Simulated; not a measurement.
# Timings for C2H2LiP: HF and r²SCAN

C2H2LiP has 6 atoms, and is taken here with a charge of +1 and with spin multiplicity 2. A run at the r²SCAN-D4/def2-SVP level (65 basis functions) took 1.9 s, on 2 threads of an Arm Neoverse V2. Every run below took under ten seconds.

Neighbour distances include: C–P 1.91 to 2.00 Å, C–C 1.27 Å, Li–C 2.01 Å, P–H 1.42 Å. Single points, run with an electronic-structure code. Settings: unrestricted. Hardware for each run: 2 threads of an Arm Neoverse V2.

| Method | Basis | Energy (hartree) | Wall time | Notes |
| --- | --- | --- | --- | --- |
| r²SCAN-D4 | def2-SVP (65 functions) | −425.69378 | 1.9 s | no search from other starts |
| HF | STO-3G (26 functions) | −419.93887 | 0.20 s |  |

No ratio is drawn from the two times, since the runs differ in settings.

The r²SCAN-D4/def2-SVP run was launched with `dft run input.yaml --threads 2 --pin off --max-ram 4350MiB --events-out events.jsonl --progress --plain --runs-dir runs`.

Times are wall-clock times, each measured once on a host shared with other jobs, which makes it rough. The program was a development build of December 2026, and later builds may differ in speed. Unless noted, its times include a search for a lower state from other starts. Results belong to these settings; their convergence is not shown here.
